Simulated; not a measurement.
# NaPtCd2: results and run times by method

The system is a crystal of composition NaPtCd2. A relaxation of cell and atoms at the r²SCAN level (4 atoms, 12×12×12 k mesh) finished in 1.7 min, on 1 thread of an Arm Neoverse V1. Every run below took under five minutes.

Starting cell: 4 atoms, space group Fm-3m, edges of 4.734 Å, angles of 60°, 18.75 Å³ per atom. Relaxations of cell and atoms, run with an electronic-structure code. Settings: a 12×12×12 k mesh; no spin polarisation. Each one ran with 1 thread of an Arm Neoverse V1.

| Method | Basis | Relaxed volume (Å³/atom) | Gap (eV) | Wall time |
| --- | --- | --- | --- | --- |
| PBE | PAW, 420 eV | 19.35 | none | 65 s |
| r²SCAN | PAW, 500 eV | 18.63 | none | 1.7 min |

No cost ratio is given, since the runs differ in settings.

The r²SCAN run was launched with `dft run input.yaml --threads 1 --pin off --max-ram 2560MiB --backend cpu --events-out ev --progress --plain --runs-dir out`.

Times are wall-clock times, each measured once on a shared host, where other jobs can slow it. The times of the program are those of a development build of December 2026. The results hold for the settings shown, and need not be converged.
